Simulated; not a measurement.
# C3H8BF at 11 levels of theory: results, times and hardware

C3H8BF (SMILES BC(C)(C)F) has 13 atoms, and is taken here as neutral and with spin multiplicity 1. A run at the CCSD(T)/def2-TZVPP level (267 basis functions) needed 3.5 min, on 4 threads of an Arm Neoverse V1. Every run below took under five minutes.

Neighbour distances include: C–F 1.41 Å, C–C 1.52 Å, B–C 1.56 Å, C–H 1.09 Å. Single points, computed with an electronic-structure code. Hardware for each run: 4 threads of an Arm Neoverse V1.

| Method | Basis | Energy (hartree) | Correlation energy (hartree) | HOMO–LUMO gap (eV) | Dipole (D) | Wall time | Notes |
| --- | --- | --- | --- | --- | --- | --- | --- |
| BLYP-D4 | def2-TZVPP (267 functions) | −243.81812 | – | 4.28 | – | 2.4 s |  |
| revPBE-D4 | def2-TZVPP (267 functions) | −243.84081 | – | 4.29 | – | 2.4 s |  |
| B97M-V | def2-TZVPP (267 functions) | −243.87415 | – | 4.94 | – | 10 s |  |
| r²SCAN-D4 | def2-TZVPP (267 functions) | −243.76161 | – | 4.91 | 1.85 | 5.5 s | also forces |
| HSE06-D4 | def2-TZVPP (267 functions) | −243.60605 | – | 5.96 | – | 3.2 s |  |
| LC-ωPBE | def2-TZVPP (267 functions) | −243.75006 | – | 11.88 | – | 2.6 s |  |
| PBE0-D4 | def2-TZVPP (267 functions) | −243.62035 | – | 6.75 | – | 2.9 s |  |
| B2PLYP | def2-TZVPP (267 functions) | −243.69975 | – | – | – | 6.0 s | 5 frozen orbitals |
| MP2 | def2-QZVPP (525 functions) | −243.40662 | −0.93623 | – | – | 29 s | 5 frozen orbitals |
| RPA@PBE | def2-TZVPP (267 functions) | −243.86102 | −1.45315 | – | – | 6.5 s | 5 frozen orbitals |
| CCSD(T) | def2-TZVPP (267 functions) | −243.41253 | −0.95326 | – | – | 3.5 min | 5 frozen orbitals |

With matching settings and hardware, B2PLYP/def2-TZVPP took about 2.5 times as long as BLYP-D4/def2-TZVPP, RPA@PBE/def2-TZVPP about 2.7 times and CCSD(T)/def2-TZVPP about 86 times. No ratio to BLYP-D4/def2-TZVPP is drawn for r²SCAN-D4/def2-TZVPP or MP2/def2-QZVPP, since the runs differ in settings.

The CCSD(T)/def2-TZVPP run was launched with `dft run in.yaml --threads 4 --pin off --events-out ev --progress --plain --max-ram 10444MiB`.

Times are wall-clock times, each measured once on a shared host, where other jobs can slow it. The program was a development build of December 2026, and later builds may differ in speed. Unless noted, its times include a search for a lower state from other starts. The results hold for the settings shown, and need not be converged.
